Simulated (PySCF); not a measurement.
# C12H14Si at 2 levels of theory: results, times and hardware

C12H14Si (SMILES C=C[Si](C=C)(C=C)c1ccccc1) has 27 atoms, and is taken here as neutral and with spin multiplicity 1. An NMR calculation at the B3LYP/pcSseg-1 level (298 basis functions) finished in 64 s in PySCF, on 2 threads of an Intel Xeon Platinum 8488C (Sapphire Rapids). Every run below took under five minutes.

Neighbour distances: Si–C 1.87 to 1.88 Å, C–C 1.34 to 1.41 Å, C–H 1.09 to 1.10 Å. NMR calculations, run with PySCF 2.14.0 (with in-house routines). Settings: pcSseg-1 (298 functions); density fitting. Each one ran with 2 threads of an Intel Xeon Platinum 8488C (Sapphire Rapids).
- B3LYP: 64 s; mean C shielding 37.7 ppm, mean H shielding 24.74 ppm, HOMO–LUMO gap 6.20 eV
- PBE0 (also field gradients and fields on a grid): 93 s; mean C shielding 43.1 ppm, mean H shielding 24.48 ppm, HOMO–LUMO gap 6.63 eV

No cost ratio is given, since the runs differ in settings.

Times are wall-clock times, each measured once on a host shared with other jobs, which makes it rough. Results belong to these settings; their convergence is not shown here.
